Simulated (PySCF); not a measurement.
# CH2B2F5: results and run times by method

CH2B2F5 (SMILES FB(F)C[B-](F)(F)F) has 10 atoms, and is taken here with a charge of −1 and with spin multiplicity 1. A run at the HSE06/ma-def2-SVP level (154 basis functions) took 17 s in PySCF, on 1 thread of an Arm Neoverse V2. Every run below took under a minute.

Neighbour distances: B–F 1.35 to 1.42 Å, B–C 1.52 to 1.67 Å, C–H 1.10 Å. Single points, run with PySCF 2.14.0 (with in-house routines). Settings: density fitting. Each run used 1 thread of an Arm Neoverse V2.
- r²SCAN (def2-SV(P), 116 functions): 9.5 s; energy −587.89313 hartree, HOMO–LUMO gap 6.64 eV
- HSE06 (ma-def2-SVP, 154 functions): 17 s; energy −587.67092 hartree, HOMO–LUMO gap 6.35 eV
- ωB97X-D3(BJ) (ma-def2-SVP, 154 functions): 6.2 s; energy −588.29313 hartree, HOMO–LUMO gap 10.30 eV

No ratio to r²SCAN/def2-SV(P) is drawn for HSE06/ma-def2-SVP or ωB97X-D3(BJ)/ma-def2-SVP, since the runs differ in settings.

Times are wall-clock times, each measured once on a host shared with other jobs, which makes it rough. Results belong to these settings; their convergence is not shown here.
